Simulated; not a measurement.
# How long does HSE06 take for CaAu6?

CaAu6 has 7 atoms, and is taken here with a charge of −1 and with spin multiplicity 2. A run at the HSE06-D4/def2-TZVPD level (294 basis functions) took 39 s, on 4 threads of an Intel Xeon Platinum 8259CL (Cascade Lake), building on an earlier run. Every run below took under a minute.

Neighbour distances: Au–Au 2.61 to 2.95 Å, Ca–Au 2.80 to 3.06 Å. Single points, computed with an electronic-structure code. Settings: def2-TZVPD (294 functions); unrestricted; no search from other starts; core potential. Hardware for each run: 4 threads of an Intel Xeon Platinum 8259CL (Cascade Lake).

| Method | Energy (hartree) | Wall time | Notes |
| --- | --- | --- | --- |
| PBE-D4 | −1492.45474 | 20 s | started from an earlier run |
| HSE06-D4 | −1492.17338 | 39 s | started from an earlier run |
| PBE0-D4 | −1492.18209 | 46 s |  |

No ratio to PBE-D4 is drawn for HSE06-D4 or PBE0-D4, because of different settings or a start from an earlier run.

The HSE06-D4 run was launched with `dft run in.yaml --threads 4 --pin off --events-out ev --progress --plain --max-ram 8704MiB`.

Each time is the wall time of a single run on a shared host, where other jobs can slow it. The times of the program are those of a development build of December 2026. The results hold for the settings shown, and need not be converged.
